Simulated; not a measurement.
# The cost of calculations on CH5BNSi

CH5BNSi has 9 atoms, and is taken here with a charge of +1 and with spin multiplicity 1. A run at the CCSD(T)/def2-TZVPP level (205 basis functions) needed 58 s, on 2 threads of an Arm Neoverse V1. Every run below took under a minute.

Neighbour distances include: Si–N 1.89 Å, B–Si 2.03 Å, C–N 1.29 Å, B–C 1.61 Å. Single points, computed with an electronic-structure code. Settings: def2-TZVPP (205 functions). Each run used 2 threads of an Arm Neoverse V1.
- PBE-D4: 2.3 s; energy −409.63466 hartree
- r²SCAN-D4: 5.0 s; energy −409.84276 hartree
- B3LYP-D4: 3.2 s; energy −409.98401 hartree
- PBE0-D4: 3.2 s; energy −409.67813 hartree, HOMO–LUMO gap 4.83 eV
- ωB97M-V: 10 s; energy −409.87191 hartree
- CCSD(T) (8 frozen orbitals): 58 s; energy −409.23794 hartree, correlation energy −0.61197 hartree

On like hardware and at like settings, r²SCAN-D4 took about 2.2 times as long as PBE-D4, ωB97M-V about 4.3 times and CCSD(T) about 25 times.

The CCSD(T) run was launched with `dft run in.yaml --threads 2 --pin off --events-out ev --progress --plain --max-ram 4352MiB`.

Each time is the wall time of a single run on a shared host, where other jobs can slow it. The times of the program are those of a development build of December 2026. Unless noted, its times include a search for a lower state from other starts. Results belong to these settings; their convergence is not shown here.
